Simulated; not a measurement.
# What LDA and CCSD(T) cost for C2H5F3OTi

C2H5F3OTi (SMILES CC[O][Ti]([F])([F])[F]) has 12 atoms, and is taken here as neutral and with spin multiplicity 1. A run at the CCSD(T)/def2-TZVPP level (320 basis functions) took 9.0 s, on one NVIDIA H100 GPU and 2 threads of an AMD EPYC 7R13 (Zen 3). Every run below took under ten seconds.

Neighbour distances include: Ti–F 1.76 Å, Ti–O 1.73 Å, C–O 1.40 Å, C–C 1.51 Å. Single points, computed with an electronic-structure code. Each run used one NVIDIA H100 GPU and 2 threads of an AMD EPYC 7R13 (Zen 3).

| Method | Basis | Energy (hartree) | Correlation energy (hartree) | HOMO–LUMO gap (eV) | Dipole (D) | Wall time | Notes |
| --- | --- | --- | --- | --- | --- | --- | --- |
| LDA | def2-TZVPP (320 functions) | −1298.74259 | – | 4.64 | – | 2.7 s |  |
| BLYP-D4 | def2-TZVPP (320 functions) | −1303.92657 | – | 4.76 | – | 2.0 s |  |
| B97M-V | def2-TZVPP (320 functions) | −1303.59348 | – | 5.21 | – | 4.0 s |  |
| r²SCAN-D4 | def2-TZVPP (320 functions) | −1303.71306 | – | 5.13 | 3.70 | 3.1 s | also forces |
| HSE06-D4 | def2-TZVPP (320 functions) | −1303.23990 | – | 6.44 | – | 3.1 s |  |
| PBE0-D4 | def2-TZVPP (320 functions) | −1303.26869 | – | 7.23 | – | 2.6 s |  |
| ωB97X-V | def2-TZVPP (320 functions) | −1303.65123 | – | 12.00 | – | 4.0 s |  |
| PBE-QIDH | def2-TZVPP (320 functions) | −1303.08956 | – | – | – | 3.5 s | 11 frozen orbitals |
| MP2 | def2-QZVPP (585 functions) | −1302.65011 | −1.91497 | – | – | 4.6 s | 11 frozen orbitals |
| RPA@PBE | def2-TZVPP (320 functions) | −1303.27367 | −2.72852 | – | – | 4.1 s | 11 frozen orbitals |
| CCSD(T) | def2-TZVPP (320 functions) | −1302.55534 | −1.85635 | – | – | 9.0 s | 11 frozen orbitals |

No ratio to LDA/def2-TZVPP is drawn for the higher levels, because of different settings or a GPU on a shared host.

The CCSD(T)/def2-TZVPP run was launched with `dft run in.yaml --threads 2 --pin off --events-out ev --progress --plain --max-ram 22528MiB --backend cuda --devices 0, --max-vram 18GiB`.

Times are wall-clock times, each measured once on a shared host, where other jobs can slow it. Other jobs may have used the GPU too. The times of the program are those of a development build of December 2026. Unless noted, its times include a search for a lower state from other starts. Results belong to these settings; their convergence is not shown here.
